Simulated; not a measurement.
# How long does HSE06 take for Mg4GeSi?

The system is a periodic cell of composition Mg4GeSi. A run at the HSE06 level (96 atoms, 1×1×1 shifted k mesh) finished in 49 s, on one NVIDIA GB200 GPU and 8 threads of an Arm Neoverse V2. Every run below took under a minute.

Cell: 96 atoms, space group P1, edges of 12.686 Å, angles of 90°, 21.27 Å³ per atom. Single point with forces, populations and analysis of states, run with an electronic-structure code. Settings: plane waves to 420 eV with PAW; a 1×1×1 shifted k mesh; no spin polarisation; symmetry off. HSE06 took 49 s on one NVIDIA GB200 GPU and 8 threads of an Arm Neoverse V2. Result: gap 1.05 eV, largest force 0.018 eV/Å.

Starting cell: 96 atoms, space group P1, edges of 12.688 Å, angles of 90°, 21.28 Å³ per atom. Relaxation of the atoms and part of the cell, computed with an electronic-structure code. Further output: populations. Settings: plane waves to 420 eV with PAW; a 1×1×1 shifted k mesh; no spin polarisation; symmetry off. PBEsol took 5.0 s on one NVIDIA GB200 GPU and 8 threads of an Arm Neoverse V2. Result: relaxed volume 21.27 Å³/atom, gap 0.54 eV.

The HSE06 run was launched with `dft run in.yaml --threads 8 --pin off --max-ram 118750MiB --runs-dir r --events-out ev --progress --plain --backend cuda --devices 0, --max-vram 170GiB`.

Times are wall-clock times, each measured once on a shared host, where other jobs can slow it. Other jobs may have used the GPU too. The times of the program are those of a development build of December 2026. Gaps are read on the k mesh, which can miss the band edges. Results belong to these settings; their convergence is not shown here.
